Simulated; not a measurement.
# The cost of calculations on AlBH4SO

AlBH4SO has 8 atoms, and is taken here as neutral and with spin multiplicity 1. A run at the CCSD(T)/def2-TZVPP level (202 basis functions) needed 25 s, on 2 threads of an Intel Xeon 6975P-C (Granite Rapids). Every run below took under a minute.

Neighbour distances include: Al–S 2.25 Å, B–S 1.86 Å, B–O 1.68 Å, O–H 0.97 Å. Single points, run with an electronic-structure code. Settings: def2-TZVPP (202 functions). Each run used 2 threads of an Intel Xeon 6975P-C (Granite Rapids).
- PBE-D4: 1.7 s; energy −742.78086 hartree
- r²SCAN-D4: 2.5 s; energy −743.09337 hartree
- B3LYP-D4: 1.9 s; energy −743.26182 hartree
- PBE0-D4: 2.1 s; energy −742.84076 hartree, HOMO–LUMO gap 4.62 eV
- ωB97M-V: 6.0 s; energy −743.12854 hartree
- CCSD(T) (12 frozen orbitals): 25 s; energy −742.09697 hartree, correlation energy −0.68007 hartree

With matching settings and hardware, r²SCAN-D4 took about 1.5 times as long as PBE-D4, ωB97M-V about 3.5 times and CCSD(T) about 15 times.

The CCSD(T) run was launched with `dft run in.yaml --threads 2 --pin off --events-out ev --progress --plain --max-ram 4352MiB`.

Times are wall-clock times, each measured once on a host shared with other jobs, which makes it rough. The program was a development build of December 2026, and later builds may differ in speed. Unless noted, its times include a search for a lower state from other starts. The results hold for the settings shown, and need not be converged.
